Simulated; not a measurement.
# How long does r²SCAN take for C8H10O?

C8H10O (SMILES C=C(C)C1=CCCC1=O) has 19 atoms, and is taken here as neutral and with spin multiplicity 1. A run at the r²SCAN-D4/def2-SVP level (176 basis functions) took 2.8 s, on 4 threads of an Arm Neoverse V1.

Neighbour distances: C–O 1.21 Å, C–C 1.33 to 1.53 Å, C–H 1.07 to 1.09 Å. Single points, computed with an electronic-structure code. Each run used 4 threads of an Arm Neoverse V1.

| Method | Basis | Energy (hartree) | Wall time | Notes |
| --- | --- | --- | --- | --- |
| r²SCAN-D4 | def2-SVP (176 functions) | −385.56259 | 2.8 s | no search from other starts |
| HF | STO-3G (55 functions) | −378.85433 | 0.32 s |  |

No ratio is drawn from the two times, since the runs differ in settings.

The r²SCAN-D4/def2-SVP run was launched with `dft run input.yaml --threads 4 --pin off --max-ram 8700MiB --events-out events.jsonl --progress --plain --runs-dir runs`.

Times are wall-clock times, each measured once on a shared host, where other jobs can slow it. The times of the program are those of a development build of December 2026. Unless noted, its times include a search for a lower state from other starts. Results belong to these settings; their convergence is not shown here.
